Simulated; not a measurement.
# WH6O at 2 levels of theory: results, times and hardware

WH6O has 8 atoms, and is taken here as neutral and with spin multiplicity 1. A geometry optimisation at the B3LYP/def2-SVP level (76 basis functions) finished in 21 s, on 1 thread of an AMD EPYC 9R45 (Zen 5). Every run below took under a minute.

Neighbour distances at the start: W–O 1.84 Å, W–H 1.69 to 1.73 Å, O–H 0.97 Å, H–H 0.72 Å. No bond of normal length joins WH4O and H2, which come within 2.55 Å. Geometry optimisation, run with an electronic-structure code. Settings: def2-SVP (76 functions); core potential. B3LYP took 21 s on 1 thread of an AMD EPYC 9R45 (Zen 5). Result: energy −145.83276 hartree, dipole 2.10 D.

Neighbour distances at the start: W–O 1.85 Å, W–H 1.69 to 1.73 Å, O–H 0.94 Å, H–H 0.71 Å. No bond of normal length joins WH4O and H2, which come within 2.83 Å. Geometry optimisation, run with an electronic-structure code. Settings: def2-TZVP (107 functions); core potential. HF took 20 s on 2 threads of an Intel Xeon Platinum 8259CL (Cascade Lake). Result: energy −144.70995 hartree, dipole 2.90 D.

The B3LYP/def2-SVP run was launched with `dft run input.yaml --threads 1 --pin off --max-ram 2048MiB --backend cpu --events-out ev --progress --plain --runs-dir out`.

Times are wall-clock times, each measured once on a shared host, where other jobs can slow it. The program was a development build of December 2026, and later builds may differ in speed. Unless noted, its times include a search for a lower state from other starts. Results belong to these settings; their convergence is not shown here.
